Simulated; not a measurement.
# CHO2: results and run times by method

CHO2 has 4 atoms, and is taken here with a charge of −1 and with spin multiplicity 1. A run at the MP2/def2-TZVPD level needed 2.1 s, on 1 thread of an Intel Xeon 6975P-C (Granite Rapids).

Neighbour distances: C–O 1.21 to 1.33 Å, O–H 0.97 Å, C–H 1.24 Å. Single point with forces, run with an electronic-structure code. Settings: def2-TZVPD. MP2 took 2.1 s on 1 thread of an Intel Xeon 6975P-C (Granite Rapids). Result: energy −188.79811 hartree, correlation energy −0.64924 hartree.

Another geometry was used too. Neighbour distances: C–O 1.20 to 1.26 Å, O–H 0.94 Å, C–H 1.26 Å. Single point with forces, run with an electronic-structure code. Settings: def2-TZVPD. HF took 1.0 s on 1 thread of an Arm Neoverse V2. Result: energy −188.14098 hartree.

The MP2 run was launched with `dft run input.yaml --threads 1 --pin off --max-ram 2560MiB --backend cpu --events-out ev --progress --plain --runs-dir out`.

Each time is the wall time of a single run on a host shared with other jobs, which makes it rough. The times of the program are those of a development build of December 2026. Unless noted, its times include a search for a lower state from other starts. The results hold for the settings shown, and need not be converged.
